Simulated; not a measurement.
# What HF and r²SCAN cost for InSi2HF2

InSi2HF2 has 6 atoms, and is taken here as neutral and with spin multiplicity 1. A run at the r²SCAN-D4/def2-SVP level (95 basis functions) needed 1.6 s, on 1 thread of an Intel Xeon 6975P-C (Granite Rapids).

Neighbour distances: In–F 2.10 Å, Si–Si 2.32 Å, Si–F 1.68 Å, Si–H 1.59 Å. No bond of normal length joins Si2HF and InF, which come within 2.85 Å. Single points, run with an electronic-structure code. Each one ran with 1 thread of an Intel Xeon 6975P-C (Granite Rapids).
- r²SCAN-D4 (def2-SVP, 95 functions; no search from other starts; core potential): 1.6 s; energy −968.98303 hartree, HOMO–LUMO gap 0.84 eV
- HF (STO-3G, 56 functions): 0.84 s; energy −6450.56369 hartree

No ratio is drawn from the two times, since the runs differ in settings.

The r²SCAN-D4/def2-SVP run was launched with `dft run input.yaml --threads 1 --pin off --max-ram 2610MiB --events-out events.jsonl --progress --plain --runs-dir runs`.

Each time is the wall time of a single run on a host shared with other jobs, which makes it rough. The times of the program are those of a development build of December 2026. Unless noted, its times include a search for a lower state from other starts. The results hold for the settings shown, and need not be converged.
